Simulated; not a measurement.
# CH3F2OSi: results and run times by method

CH3F2OSi (SMILES CO[Si+](F)F) has 8 atoms, and is taken here with a charge of +1 and with spin multiplicity 1. A run at the MP2/def2-TZVPP level (208 basis functions) took 4.5 s, on 1 thread of an Intel Xeon 6975P-C (Granite Rapids).

Neighbour distances: Si–F 1.56 Å, Si–O 1.54 Å, C–O 1.47 Å, C–H 1.09 Å. Single points, run with an electronic-structure code. Hardware for each run: 1 thread of an Intel Xeon 6975P-C (Granite Rapids).

| Method | Basis | Energy (hartree) | Correlation energy (hartree) | HOMO–LUMO gap (eV) | Wall time | Notes |
| --- | --- | --- | --- | --- | --- | --- |
| PBE0 | def2-TZVPD (227 functions) | −603.84802 | – | 7.51 | 8.1 s | also forces |
| MP2 | def2-TZVPP (208 functions) | −603.29436 | −0.99400 | – | 4.5 s | 9 frozen orbitals |
| CCSD(T) | def2-SVP (89 functions) | −602.58717 | −0.81028 | – | 6.6 s | 9 frozen orbitals |

No ratio to PBE0/def2-TZVPD is drawn for MP2/def2-TZVPP or CCSD(T)/def2-SVP, since the runs differ in settings.

Another geometry was used too. Neighbour distances: Si–F 1.54 to 1.55 Å, Si–O 1.53 Å, C–O 1.44 Å, C–H 1.09 Å. Single point, run with an electronic-structure code. Settings: def2-SVP (89 functions); no search from other starts. r²SCAN-D4 took 1.8 s on 1 thread of an Intel Xeon 6975P-C (Granite Rapids). Result: energy −603.60967 hartree, HOMO–LUMO gap 5.86 eV.

The MP2/def2-TZVPP run was launched with `dft run input.yaml --threads 1 --pin off --max-ram 2610MiB --events-out events.jsonl --progress --plain --runs-dir runs`.

Each time is the wall time of a single run on a host shared with other jobs, which makes it rough. The times of the program are those of a development build of December 2026. Unless noted, its times include a search for a lower state from other starts. Results belong to these settings; their convergence is not shown here.
